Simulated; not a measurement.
# C5H5FSe at 3 levels of theory: results, times and hardware

C5H5FSe (SMILES Cc1[se]ccc1F) has 12 atoms, and is taken here as neutral and with spin multiplicity 1. A run at the CCSD(T)/def2-SVP level (141 basis functions) took 20 s, on 2 threads of an Intel Xeon 6975P-C (Granite Rapids).

Neighbour distances: C–Se 1.88 to 1.89 Å, C–F 1.35 Å, C–C 1.37 to 1.49 Å, C–H 1.10 to 1.11 Å. Single points, run with an electronic-structure code. Each run used 2 threads of an Intel Xeon 6975P-C (Granite Rapids).

| Method | Basis | Energy (hartree) | Correlation energy (hartree) | Wall time | Notes |
| --- | --- | --- | --- | --- | --- |
| MP2 | def2-TZVPP (304 functions) | −2692.93706 | −1.32855 | 11 s | 15 frozen orbitals |
| CCSD(T) | def2-SVP (141 functions) | −2692.13315 | −1.15947 | 20 s | 15 frozen orbitals |

No ratio is drawn from the two times, since the runs differ in settings.

Another geometry was used too. Neighbour distances: C–Se 1.86 to 1.87 Å, C–F 1.35 Å, C–C 1.35 to 1.49 Å, C–H 1.07 to 1.09 Å. Single point, run with an electronic-structure code. Settings: def2-SVP (141 functions); no search from other starts. r²SCAN-D4 took 1.7 s on 2 threads of an Intel Xeon 6975P-C (Granite Rapids). Result: energy −2694.24319 hartree, HOMO–LUMO gap 4.41 eV.

The CCSD(T)/def2-SVP run was launched with `dft run input.yaml --threads 2 --pin off --max-ram 5220MiB --events-out events.jsonl --progress --plain --runs-dir runs`.

Times are wall-clock times, each measured once on a host shared with other jobs, which makes it rough. The program was a development build of December 2026, and later builds may differ in speed. Unless noted, its times include a search for a lower state from other starts. Results belong to these settings; their convergence is not shown here.
